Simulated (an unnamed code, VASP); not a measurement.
# The cost of calculations on CaB2

The system is a crystal of composition CaB2. A run at the HSE06 level (3 atoms, 5×5×4 k mesh) took 6.7 min in VASP, with 1 MPI rank on an Intel Xeon 6975P-C (Granite Rapids).

Cell: 3 atoms, space group P6/mmm, edges of 3.226, 3.226 and 4.067 Å, angles of 90°, 90° and 120°, 12.22 Å³ per atom. Single points with forces and stress, run with VASP 6.6.1. Settings: plane waves to 520 eV with PAW (B, Ca_sv); no spin polarisation.
- PBE (5×5×4 mesh): 10 s with 1 MPI rank on an AMD EPYC 7R43 (Zen 3); no gap, pressure 0.0 GPa
- r²SCAN (9×9×7 mesh; also bands on a path): 2.4 min with 1 MPI rank on an Intel Xeon Platinum 8375C (Ice Lake); no gap, pressure 0.2 GPa
- HSE06 (5×5×4 mesh; also fields on a grid): 6.7 min with 1 MPI rank on an Intel Xeon 6975P-C (Granite Rapids); no gap, pressure −0.4 GPa

No ratio to PBE is drawn for r²SCAN or HSE06, since the runs differ in hardware and settings. The time of HSE06 includes a first step with PBE, which took 4.4 s.

The starting cell is the same as above. Relaxations of cell and atoms, run with the unnamed code. Settings: no spin polarisation.
- PBE (plane waves to 420 eV with PAW; 18×18×12 mesh; also fields on a grid): relaxed volume 12.18 Å³/atom, no gap
- r²SCAN (plane waves to 500 eV with PAW; 9×9×7 mesh): relaxed volume 12.19 Å³/atom, no gap

Each step of the HSE06 run was launched with `mpirun -np 1 vasp_std > vasp.out`.

Times are wall-clock times, each measured once on a shared host, where other jobs can slow it. The unnamed code was a development build of December 2026. The 5×5×4 mesh is coarse, and a denser one would cost more. The results hold for the settings shown, and need not be converged.
